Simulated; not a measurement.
# Ca7Se6 at 5 levels of theory: results, times and hardware

Ca7Se6 has 13 atoms, and is taken here with a charge of +1 and with spin multiplicity 2. A run at the RPA@PBE/def2-SVP level (360 basis functions) took 18 s, on one NVIDIA H100 GPU and 2 threads of an AMD EPYC 7R13 (Zen 3), building on an earlier run. Every run below took under a minute.

Neighbour distances: Ca–Se 2.58 to 2.92 Å, Ca–Ca 3.63 to 3.87 Å. Single points, run with an electronic-structure code. Settings: unrestricted; no search from other starts; started from an earlier run. Each run used one NVIDIA H100 GPU and 2 threads of an AMD EPYC 7R13 (Zen 3).
- PBE-D4 (def2-SVP, 360 functions): 10 s; energy −19147.08841 hartree
- r²SCAN-D4 (def2-TZVP, 540 functions; density fitting): 17 s; energy −19152.84459 hartree
- PBE0-D4 (def2-SVP, 360 functions): 12 s; energy −19147.88316 hartree
- MP2 (def2-SVP, 360 functions; 89 frozen orbitals): 12 s; energy −19137.01905 hartree, correlation energy −2.25666 hartree
- RPA@PBE (def2-SVP, 360 functions; 89 frozen orbitals): 18 s; energy −19137.88818 hartree, correlation energy −3.31718 hartree

No ratio to PBE-D4/def2-SVP is drawn for the higher levels, because of different settings or a start from an earlier run.

The RPA@PBE/def2-SVP run was launched with `dft run in.yaml --threads 2 --pin off --events-out ev --progress --plain --max-ram 32768MiB --backend cuda --devices 0, --max-vram 18GiB`.

Times are wall-clock times, each measured once on a host shared with other jobs, which makes it rough. Other jobs may have used the GPU too. The program was a development build of December 2026, and later builds may differ in speed. Results belong to these settings; their convergence is not shown here.
